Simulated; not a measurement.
# The cost of calculations on ZrP

The system is a crystal of composition ZrP. A run at the HSE06 level (4 atoms, 6×6×4 k mesh) finished in 49 s, on 2 threads of an Arm Neoverse V2.

Cell: 4 atoms, space group P6_3/mmc, edges of 4.468, 4.468 and 5.206 Å, angles of 90°, 90° and 120°, 22.50 Å³ per atom. Single points with forces, stress, populations and fields on a grid, computed with an electronic-structure code. Settings: no spin polarisation. Hardware for each run: 2 threads of an Arm Neoverse V2.

| Method | Basis | k mesh | Gap (eV) | Pressure (GPa) | Wall time | Notes |
| --- | --- | --- | --- | --- | --- | --- |
| PBE | PAW, 420 eV | 10×10×8 | none | 0.0 | 35 s | also bands on a path, DOS and Bader charges |
| r²SCAN | PAW, 500 eV | 10×10×8 | none | −0.2 | 12 s |  |
| HSE06 | PAW, 420 eV | 6×6×4 | none | −1.3 | 49 s |  |

No ratio to PBE is drawn for r²SCAN or HSE06, since the runs differ in settings.

Starting cell: 4 atoms, space group P6_3/mmc, edges of 3.447, 3.447 and 5.947 Å, angles of 90°, 90° and 120°, 15.30 Å³ per atom. Relaxation of cell and atoms, run with an electronic-structure code. Settings: plane waves to 500 eV with PAW; a 6×6×4 k mesh; no spin polarisation. r²SCAN took 35 s on 1 thread of an Arm Neoverse V1. Result: relaxed volume 18.61 Å³/atom, no gap.

The HSE06 run was launched with `dft run input.yaml --threads 2 --pin off --max-ram 2662MiB --backend cpu --events-out ev --progress --plain --runs-dir out`.

Each time is the wall time of a single run on a shared host, where other jobs can slow it. The times of the program are those of a development build of December 2026. Results belong to these settings; their convergence is not shown here.
